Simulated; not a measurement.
# SiCl2F2 at 7 levels of theory: results, times and hardware

SiCl2F2 has 5 atoms, and is taken here with a charge of +1 and with spin multiplicity 2. A run at the CCSD(T)/def2-QZVPP level (324 basis functions) finished in 63 s, on one NVIDIA H100 GPU and 2 threads of an AMD EPYC 7R13 (Zen 3). Every run below took under five minutes.

Neighbour distances: Si–Cl 2.01 Å, Si–F 1.57 Å. Single points, computed with an electronic-structure code. Settings: unrestricted.

| Method | Basis | Energy (hartree) | Correlation energy (hartree) | Wall time | Hardware | Notes |
| --- | --- | --- | --- | --- | --- | --- |
| PBE-D4 | def2-TZVPP (188 functions) | −1408.81467 | – | 25 s | 2 threads, AMD EPYC 7R13 (Zen 3) |  |
| r²SCAN-D4 | def2-TZVPP (188 functions) | −1409.35319 | – | 57 s | 2 threads, AMD EPYC 7R13 (Zen 3) |  |
| B3LYP-D4 | def2-TZVPP (188 functions) | −1409.56187 | – | 27 s | 2 threads, AMD EPYC 7R13 (Zen 3) |  |
| PBE0-D4 | def2-TZVPP (188 functions) | −1408.89774 | – | 17 s | 2 threads, AMD EPYC 7R13 (Zen 3) |  |
| ωB97M-V | def2-TZVPP (188 functions) | −1409.39622 | – | 59 s | 2 threads, AMD EPYC 7R13 (Zen 3) |  |
| B2PLYP | def2-TZVPP (188 functions) | −1409.02608 | – | 41 s | 2 threads, AMD EPYC 7R13 (Zen 3) | 17 frozen orbitals |
| CCSD(T) | def2-TZVPP (188 functions) | −1407.78031 | −1.02626 | 11 s | 1 × NVIDIA H100 + 2 threads, AMD EPYC 7R13 (Zen 3) | 17 frozen orbitals |
| CCSD(T) | def2-QZVPP (324 functions) | −1407.91863 | −1.11890 | 63 s | 1 × NVIDIA H100 + 2 threads, AMD EPYC 7R13 (Zen 3) | 17 frozen orbitals |

No ratio to PBE-D4/def2-TZVPP is drawn for the higher levels, because of different hardware or settings or searches for a lower state. The T1 diagnostic reaches 0.052, so coupled cluster is less dependable here than usual.

The CCSD(T)/def2-QZVPP run was launched with `dft run in.yaml --threads 2 --pin off --events-out ev --progress --plain --max-ram 22528MiB --backend cuda --devices 0, --max-vram 18GiB`.

Each time is the wall time of a single run on a shared host, where other jobs can slow it. Other jobs may have used the GPU too. The times of the program are those of a development build of December 2026. Unless noted, its times include a search for a lower state from other starts. The results hold for the settings shown, and need not be converged.
